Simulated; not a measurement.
# How long does CCSD(T) take for C6H5NO2?

C6H5NO2 (SMILES N#CC1=COC(=O)CC1) has 14 atoms, and is taken here as neutral and with spin multiplicity 1. A run at the CCSD(T)/def2-SVP level (151 basis functions) finished in 51 s, on 4 threads of an Arm Neoverse V2. Every run below took under a minute.

Neighbour distances: C–O 1.19 to 1.39 Å, C–N 1.16 Å, C–C 1.35 to 1.53 Å, C–H 1.09 to 1.11 Å. Single points, computed with an electronic-structure code. Hardware for each run: 4 threads of an Arm Neoverse V2.
- MP2 (def2-TZVPP, 349 functions; 9 frozen orbitals): 11 s; energy −436.02990 hartree, correlation energy −1.58307 hartree
- CCSD(T) (def2-SVP, 151 functions; 9 frozen orbitals): 51 s; energy −435.32793 hartree, correlation energy −1.38301 hartree

No ratio is drawn from the two times, since the runs differ in settings.

Another geometry was used too. Neighbour distances: C–O 1.19 to 1.36 Å, C–N 1.15 Å, C–C 1.34 to 1.53 Å, C–H 1.08 to 1.10 Å. Single point, run with an electronic-structure code. Settings: def2-SVP (151 functions); no search from other starts. r²SCAN-D4 took 2.2 s on 4 threads of an Arm Neoverse V2. Result: energy −436.25987 hartree.

The CCSD(T)/def2-SVP run was launched with `dft run input.yaml --threads 4 --pin off --max-ram 7830MiB --events-out events.jsonl --progress --plain --runs-dir runs`.

Each time is the wall time of a single run on a host shared with other jobs, which makes it rough. The times of the program are those of a development build of December 2026. Unless noted, its times include a search for a lower state from other starts. Results belong to these settings; their convergence is not shown here.
